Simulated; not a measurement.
# LiClF at 2 levels of theory: results, times and hardware

LiClF has 3 atoms, and is taken here with a charge of −1 and with spin multiplicity 1. A run at the PBE0-D4/def2-TZVPD level (103 basis functions) took 4.8 s, on 1 thread of an Intel Xeon at 2.5 GHz (Skylake/Cascade Lake).

No bond of normal length joins Cl, Li and F, which come within 3.21 Å. Single point with forces, computed with an electronic-structure code. Settings: def2-TZVPD (103 functions). PBE0-D4 took 4.8 s on 1 thread of an Intel Xeon at 2.5 GHz (Skylake/Cascade Lake). Result: energy −567.42179 hartree.

Another geometry was used too. No bond of normal length joins F, Li and Cl, which come within 3.71 Å. Single point with forces, run with an electronic-structure code. Settings: def2-TZVPD (103 functions). HF took 0.57 s on 1 thread of an Arm Neoverse V2. Result: energy −566.46194 hartree.

The PBE0-D4 run was launched with `dft run input.yaml --threads 1 --pin off --max-ram 2560MiB --backend cpu --events-out ev --progress --plain --runs-dir out`.

Times are wall-clock times, each measured once on a host shared with other jobs, which makes it rough. The times of the program are those of a development build of December 2026. Unless noted, its times include a search for a lower state from other starts. Results belong to these settings; their convergence is not shown here.
